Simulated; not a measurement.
What PBE and CCSD(T) cost for Si2NH11O

Si2NH11O has 15 atoms, and is taken here as neutral and with spin multiplicity 1. A run at the CCSD(T)/def2-TZVPP level (300 basis functions) took 2.2 min, on 8 threads of an Arm Neoverse V2. Every run below took under five minutes.

Neighbour distances include: Si–Si 2.35 Å, Si–N 1.75 Å, Si–H 1.48 to 1.50 Å, O–H 0.96 to 0.97 Å. No bond of normal length joins Si2NH7, H2 and H2O, which come within 1.94 Å. The geometry need not be a minimum. Single points, run with an electronic-structure code. Hardware for each run: 8 threads of an Arm Neoverse V2.

Method     Basis                       Energy (hartree)  Correlation energy (hartree)  HOMO–LUMO gap (eV)  Wall time  Notes
BLYP-D4    def2-TZVPP (300 functions)  −715.61185        –                             –                   1.4 s
PBE-D4     def2-TZVPP (300 functions)  −715.18879        –                             –                   1.2 s
B97M-V     def2-TZVPP (300 functions)  −715.46679        –                             –                   5.5 s
r²SCAN-D4  def2-TZVPP (300 functions)  −715.52343        –                             –                   2.2 s
HF         STO-3G (39 functions)       −705.11703        –                             –                   0.10 s
B3LYP-D4   def2-TZVPP (300 functions)  −715.72583        –                             –                   1.7 s
PBE0-D4    def2-TZVPP (300 functions)  −715.25729        –                             7.44                1.9 s
ωB97M-V    def2-TZVPP (300 functions)  −715.52516        –                             –                   4.8 s
PBE-QIDH   def2-TZVPP (300 functions)  −715.06565        –                             –                   3.3 s      12 frozen orbitals
MP2        def2-QZVPP (584 functions)  −714.51115        −0.83396                      –                   15 s       12 frozen orbitals
RPA@PBE    def2-TZVPP (300 functions)  −714.95683        −1.36247                      –                   4.0 s      12 frozen orbitals
CCSD(T)    def2-TZVPP (300 functions)  −714.51864        −0.86664                      –                   2.2 min    12 frozen orbitals

With matching settings and hardware, PBE-QIDH/def2-TZVPP took about 2.6 times as long as PBE-D4/def2-TZVPP, RPA@PBE/def2-TZVPP about 3.2 times and CCSD(T)/def2-TZVPP about 100 times. No ratio to PBE-D4/def2-TZVPP is drawn for MP2/def2-QZVPP, since the runs differ in settings.

The CCSD(T)/def2-TZVPP run was launched with:
    dft run in.yaml --threads 8 --pin off --events-out ev --progress --plain --max-ram 19148MiB

Times are wall-clock times, each measured once on a host shared with other jobs, which makes it rough. The times of the program are those of a development build of December 2026. Unless noted, its times include a search for a lower state from other starts. The results hold for the settings shown, and need not be converged.
